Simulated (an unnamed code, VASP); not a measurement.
# What r²SCAN cost for PaTe3

The system is a crystal of composition PaTe3. A relaxation at fixed volume at the r²SCAN-D4+U level (8 atoms, 4×4×4 k mesh) took 4.2 min in the unnamed code, on 8 threads of an Arm Neoverse V1, building on an earlier run.

Starting cell: 8 atoms, space group P6_3mc, edges of 6.556, 6.556 and 6.846 Å, angles of 90°, 90° and 120°, 31.86 Å³ per atom. Relaxation at fixed volume, computed with the unnamed code. Further output: populations. Settings: plane waves to 500 eV with PAW; a 4×4×4 k mesh; spin-polarised; started from an earlier run. r²SCAN-D4+U (U = 1 eV on Pa) took 4.2 min on 8 threads of an Arm Neoverse V1. Result: no gap, net moment 2.45 μB.

The cell is the same as at the start above. Single point with forces, stress and populations, run with VASP 6.6.1. Settings: plane waves to 500 eV with PAW (Pa, Te); a 4×4×4 k mesh; spin-polarised; PBE+U (U = 3 eV on Pa). Result: no gap, pressure 0.3 GPa, largest force 0.199 eV/Å, net moment 3.10 μB.

The r²SCAN-D4+U run was launched with `dft run input.yaml --threads 8 --pin off --max-ram 12288MiB --backend cpu --events-out ev --progress --plain --runs-dir out`.

Each time is the wall time of a single run on a shared host, where other jobs can slow it. The unnamed code was a development build of December 2026, and later builds may differ in speed. The results hold for the settings shown, and need not be converged.
